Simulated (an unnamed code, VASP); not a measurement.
# LiCu2Cl3 at 2 levels of theory: results, times and hardware

The system is a crystal of composition LiCu2Cl3. A relaxation of cell and atoms at the r²SCAN+rVV10 level (6 atoms, 12×12×4 k mesh) finished in 80 s in the unnamed code, on 2 threads of an Arm Neoverse V1.

Starting cell: 6 atoms, space group P-3m1, edges of 3.583, 3.583 and 8.572 Å, angles of 90°, 90° and 120°, 15.89 Å³ per atom. Relaxation of cell and atoms, computed with the unnamed code. Settings: plane waves to 500 eV with PAW; a 12×12×4 k mesh; no spin polarisation. r²SCAN+rVV10 took 80 s on 2 threads of an Arm Neoverse V1. Result: relaxed volume 16.21 Å³/atom, gap 1.85 eV.

The cell is the same as at the start above. Single point with forces and stress, computed with VASP 6.6.1. Settings: plane waves to 750 eV with PAW (Cl, Cu, Li_sv); a 6×6×2 k mesh; no spin polarisation; PBEsol. Result: gap 1.34 eV, pressure 0.0 GPa, largest force 0.010 eV/Å.

The r²SCAN+rVV10 run was launched with `dft run input.yaml --threads 2 --pin off --max-ram 2211MiB --backend cpu --events-out ev --progress --plain --runs-dir out`.

Times are wall-clock times, each measured once on a host shared with other jobs, which makes it rough. The unnamed code was a development build of December 2026, and later builds may differ in speed. Gaps are read on the k mesh, which can miss the band edges. Results belong to these settings; their convergence is not shown here.
